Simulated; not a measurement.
# CH2GaInS: results and run times by method

CH2GaInS (SMILES [CH2]1[Ga]2[S][In]12) has 6 atoms, and is taken here as neutral and with spin multiplicity 1. A run at the CCSD(T)/def2-SVP level (100 basis functions) finished in 16 s, on 1 thread of an Arm Neoverse V2. Every run below took under a minute.

Neighbour distances include: In–Ga 2.99 Å, In–S 2.69 Å, In–C 2.46 Å, Ga–S 2.13 Å. Single points, computed with an electronic-structure code. Settings: core potential. Each run used 1 thread of an Arm Neoverse V2.

| Method | Basis | Energy (hartree) | Correlation energy (hartree) | HOMO–LUMO gap (eV) | Dipole (D) | Wall time | Notes |
| --- | --- | --- | --- | --- | --- | --- | --- |
| PBE0 | def2-TZVPD (211 functions) | −2552.12237 | – | 3.31 | 2.66 | 19 s | also forces |
| MP2 | def2-TZVPP (199 functions) | −2549.92193 | −0.85014 | – | – | 11 s | 19 frozen orbitals |
| CCSD(T) | def2-SVP (100 functions) | −2549.24168 | −0.60391 | – | – | 16 s | 19 frozen orbitals |

No ratio to PBE0/def2-TZVPD is drawn for MP2/def2-TZVPP or CCSD(T)/def2-SVP, since the runs differ in settings.

The CCSD(T)/def2-SVP run was launched with `dft run input.yaml --threads 1 --pin off --max-ram 2610MiB --events-out events.jsonl --progress --plain --runs-dir runs`.

Each time is the wall time of a single run on a host shared with other jobs, which makes it rough. The program was a development build of December 2026, and later builds may differ in speed. Unless noted, its times include a search for a lower state from other starts. The results hold for the settings shown, and need not be converged.
